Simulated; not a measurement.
# How long does CCSD(T) take for Al2NH2SF?

Al2NH2SF has 7 atoms, and is taken here as neutral and with spin multiplicity 1. A run at the CCSD(T)/def2-SVP level (92 basis functions) finished in 7.2 s, on 1 thread of an Arm Neoverse V2. Every run below took under a minute.

Neighbour distances include: Al–S 2.01 Å, Al–F 1.66 Å, Al–N 1.78 to 1.79 Å, Al–H 1.57 Å. Single points, run with an electronic-structure code. Each run used 1 thread of an Arm Neoverse V2.

| Method | Basis | Energy (hartree) | Correlation energy (hartree) | HOMO–LUMO gap (eV) | Dipole (D) | Wall time | Notes |
| --- | --- | --- | --- | --- | --- | --- | --- |
| PBE0 | def2-TZVPD (227 functions) | −1038.59167 | – | 4.84 | 3.67 | 18 s | also forces |
| MP2 | def2-TZVPP (216 functions) | −1037.46589 | −0.76752 | – | – | 8.7 s | 17 frozen orbitals |
| CCSD(T) | def2-SVP (92 functions) | −1036.83024 | −0.63645 | – | – | 7.2 s | 17 frozen orbitals |

No ratio to PBE0/def2-TZVPD is drawn for MP2/def2-TZVPP or CCSD(T)/def2-SVP, since the runs differ in settings.

Another geometry was used too. Neighbour distances include: Al–S 2.06 Å, Al–F 1.65 Å, Al–N 1.80 to 1.82 Å, Al–H 1.51 Å. Single point, run with an electronic-structure code. Settings: def2-SVP (92 functions); no search from other starts. r²SCAN-D4 took 3.0 s on 1 thread of an Arm Neoverse V2. Result: energy −1038.46811 hartree.

The CCSD(T)/def2-SVP run was launched with `dft run input.yaml --threads 1 --pin off --max-ram 2610MiB --events-out events.jsonl --progress --plain --runs-dir runs`.

Times are wall-clock times, each measured once on a shared host, where other jobs can slow it. The program was a development build of December 2026, and later builds may differ in speed. Unless noted, its times include a search for a lower state from other starts. Results belong to these settings; their convergence is not shown here.
